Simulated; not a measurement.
# What PBEsol and HSE06 cost for GeSi46C48

The system is a supercell of composition GeSi46C48 with a charge of +1 per cell. A run at the HSE06 level (95 atoms, 1×1×1 shifted k mesh) took 2.0 min, on one NVIDIA H100 GPU and 4 threads of an AMD EPYC 7R13 (Zen 3). Every run below took under five minutes.

Cell: 95 atoms, edges of 9.234, 10.663 and 10.076 Å, angles of 90°, 10.44 Å³ per atom. Single point with forces, populations and analysis of states, computed with an electronic-structure code. Settings: plane waves to 420 eV with PAW; a 1×1×1 shifted k mesh; spin-polarised; symmetry off. HSE06 took 2.0 min on one NVIDIA H100 GPU and 4 threads of an AMD EPYC 7R13 (Zen 3). Result: largest force 0.413 eV/Å.

At one k point in this cell, the results of HSE06 may be off.

Starting cell: 95 atoms, edges of 9.234, 10.663 and 10.076 Å, angles of 90°, 10.44 Å³ per atom. Its atoms' positions may differ from those above. Relaxation of the atoms, run with an electronic-structure code. Further output: populations. Settings: plane waves to 420 eV with PAW; a 1×1×1 shifted k mesh; spin-polarised; symmetry off. PBEsol took 44 s on one NVIDIA H100 GPU and 4 threads of an AMD EPYC 7R13 (Zen 3). Result: gap 0.26 eV, net moment 1.00 μB.

The HSE06 run was launched with `dft run in.yaml --threads 4 --pin off --max-ram 42750MiB --runs-dir r --events-out ev --progress --plain --backend cuda --devices 0, --max-vram 37GiB`.

Times are wall-clock times, each measured once on a host shared with other jobs, which makes it rough. Other jobs may have used the GPU too. The program was a development build of December 2026, and later builds may differ in speed. With spin, its times can include a search for a lower state. Gaps lie between the cell's highest filled and lowest empty level on the k mesh. Some runs may not have reached the lowest state. The results hold for the settings shown, and need not be converged.
